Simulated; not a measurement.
How long does r²SCAN take for Cu4Sn3?

The system is a crystal of composition Cu4Sn3. A run at the r²SCAN level (14 atoms, 6×6×6 k mesh) took 1.9 min, on 1 thread of an Intel Xeon 6975P-C (Granite Rapids).

Cell: 14 atoms, space group P-62m, edges of 7.443, 7.443 and 5.272 Å, angles of 90°, 90° and 120°, 18.07 Å³ per atom. Single points with forces and stress, computed with an electronic-structure code. Settings: a 6×6×6 k mesh; no spin polarisation. Each one ran with 1 thread of an Intel Xeon 6975P-C (Granite Rapids).

Method  Basis        Gap (eV)  Pressure (GPa)  Largest force (eV/Å)  Wall time  Notes
PBE     PAW, 420 eV  none      0.0             0.001                 6.2 min    also bands on a path, DOS, populations and fields on a grid
r²SCAN  PAW, 500 eV  none      −3.5            0.118                 1.9 min

No ratio is drawn from the two times, since the runs differ in settings.

The r²SCAN run was launched with:
    dft run input.yaml --threads 1 --pin off --max-ram 2560MiB --backend cpu --events-out ev --progress --plain --runs-dir out

Times are wall-clock times, each measured once on a host shared with other jobs, which makes it rough. The times of the program are those of a development build of December 2026. Results belong to these settings; their convergence is not shown here.
